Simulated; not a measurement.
C4HClN2O at 3 levels of theory: results, times and hardware

C4HClN2O (SMILES N#Cc1cnc(Cl)o1) has 9 atoms, and is taken here as neutral and with spin multiplicity 1. A run at the CCSD(T)/def2-SVP level (121 basis functions) finished in 25 s, on 2 threads of an Arm Neoverse V2. Every run below took under a minute.

Neighbour distances include: C–Cl 1.70 Å, C–O 1.35 to 1.38 Å, C–N 1.16 to 1.38 Å, C–C 1.37 to 1.41 Å. Single points, run with an electronic-structure code. Each run used 2 threads of an Arm Neoverse V2.

Method   Basis                       Energy (hartree)  Correlation energy (hartree)  Wall time  Notes
MP2      def2-TZVPP (273 functions)  −796.81138        −1.40650                      9.9 s      12 frozen orbitals
CCSD(T)  def2-SVP (121 functions)    −796.05704        −1.20271                      25 s       12 frozen orbitals

No ratio is drawn from the two times, since the runs differ in settings.

Another geometry was used too. Neighbour distances include: C–Cl 1.68 Å, C–O 1.34 to 1.36 Å, C–N 1.15 to 1.36 Å, C–C 1.37 to 1.40 Å. Single point, computed with an electronic-structure code. Settings: def2-SVP (121 functions); no search from other starts. r²SCAN-D4 took 2.4 s on 2 threads of an Arm Neoverse V2. Result: energy −797.29920 hartree.

The CCSD(T)/def2-SVP run was launched with:
    dft run input.yaml --threads 2 --pin off --max-ram 4350MiB --events-out events.jsonl --progress --plain --runs-dir runs

Each time is the wall time of a single run on a host shared with other jobs, which makes it rough. The program was a development build of December 2026, and later builds may differ in speed. Unless noted, its times include a search for a lower state from other starts. Results belong to these settings; their convergence is not shown here.
